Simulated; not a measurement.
# Timings for Zn10H28Se10: PBE and PBE0

Zn10H28Se10 has 48 atoms, and is taken here with a charge of +1 and with spin multiplicity 2. A run at the PBE0-D4/def2-TZVP level (1128 basis functions) needed 35 s, on one NVIDIA H100 GPU and 11 threads of an AMD EPYC 7R13 (Zen 3). Every run below took under a minute.

Neighbour distances include: Zn–Se 2.41 to 2.81 Å, Zn–Zn 2.73 to 2.94 Å, Se–H 1.48 to 1.51 Å, Zn–H 1.56 to 1.80 Å. No bond of normal length joins Zn10H24Se10, H2, H and H, which come within 0.86 Å. Single points, computed with an electronic-structure code. Settings: def2-TZVP (1128 functions); unrestricted; no search from other starts; density fitting. Each one ran with one NVIDIA H100 GPU and 11 threads of an AMD EPYC 7R13 (Zen 3).
- PBE-D4 (started from an earlier run): 29 s; energy −41820.08344 hartree
- PBE0-D4: 35 s; energy −41821.05017 hartree

No ratio is drawn from the two times, since the runs differ in settings.

The PBE0-D4 run was launched with `dft run in.yaml --threads 11 --pin off --events-out ev --progress --plain --max-ram 174080MiB --backend cuda --devices 0, --max-vram 75GiB`.

Times are wall-clock times, each measured once on a shared host, where other jobs can slow it. The program was a development build of December 2026, and later builds may differ in speed. Results belong to these settings; their convergence is not shown here.
